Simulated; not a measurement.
# The cost of calculations on C2H11B2N

C2H11B2N has 16 atoms, and is taken here as neutral and with spin multiplicity 1. A run at the r²SCAN-D4/def2-SVP level (125 basis functions) finished in 2.4 s, on 2 threads of an Arm Neoverse V1.

Neighbour distances include: C–N 1.45 Å, B–N 1.55 to 1.56 Å, B–C 1.61 Å, B–B 1.94 Å. Single points, run with an electronic-structure code. Each run used 2 threads of an Arm Neoverse V1.

| Method | Basis | Energy (hartree) | Wall time | Notes |
| --- | --- | --- | --- | --- |
| r²SCAN-D4 | def2-SVP (125 functions) | −187.06334 | 2.4 s | no search from other starts |
| HF | STO-3G (36 functions) | −183.76095 | 0.20 s |  |

No cost ratio is given, since the runs differ in settings.

The r²SCAN-D4/def2-SVP run was launched with `dft run input.yaml --threads 2 --pin off --max-ram 4350MiB --events-out events.jsonl --progress --plain --runs-dir runs`.

Each time is the wall time of a single run on a shared host, where other jobs can slow it. The times of the program are those of a development build of December 2026. Unless noted, its times include a search for a lower state from other starts. The results hold for the settings shown, and need not be converged.
